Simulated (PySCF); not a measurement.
# C4H6O at 2 levels of theory: results, times and hardware

C4H6O has 11 atoms, and is taken here with a charge of +1 and with spin multiplicity 2. A run at the ωB97X-D3(BJ)/ma-def2-TZVP level (211 basis functions) took 22 s in PySCF, on 1 thread of an Arm Neoverse V1.

Neighbour distances: C–O 1.19 Å, C–C 1.53 to 1.55 Å, C–H 1.10 Å. Single points, run with PySCF 2.14.0 (with in-house routines). Settings: unrestricted; density fitting. Hardware for each run: 1 thread of an Arm Neoverse V1.
- BHandHLYP (6-31G*, 82 functions): 2.5 s; energy −230.74560 hartree
- ωB97X-D3(BJ) (ma-def2-TZVP, 211 functions): 22 s; energy −231.06125 hartree

No ratio is drawn from the two times, since the runs differ in settings.

Times are wall-clock times, each measured once on a shared host, where other jobs can slow it. Results belong to these settings; their convergence is not shown here.
